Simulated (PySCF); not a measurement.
How long does PBE0 take for C7H8FN?

C7H8FN (SMILES N#CC1(F)CC12CCC2) has 17 atoms, and is taken here as neutral and with spin multiplicity 1. A TDDFT calculation at the PBE0/def2-SVPD level (247 basis functions) took 85 s in PySCF, on 1 thread of an Arm Neoverse N1. Every run below took under five minutes.

Neighbour distances: C–F 1.37 Å, C–N 1.14 Å, C–C 1.42 to 1.54 Å, C–H 1.08 to 1.09 Å. TDDFT calculations with polarisability, computed with PySCF 2.14.0 (with in-house routines). Settings: def2-SVPD (247 functions); density fitting. Hardware for each run: 1 thread of an Arm Neoverse N1.

Method  Lowest singlet excitation (eV)  HOMO–LUMO gap (eV)  Wall time  Notes
PBE0    6.24                            7.94                85 s       6 singlets and 2 triplets
WP04    6.16                            6.99                76 s       3 singlets and 5 triplets

No cost ratio is given, since the runs differ in settings.

Each time is the wall time of a single run on a host shared with other jobs, which makes it rough. Results belong to these settings; their convergence is not shown here.
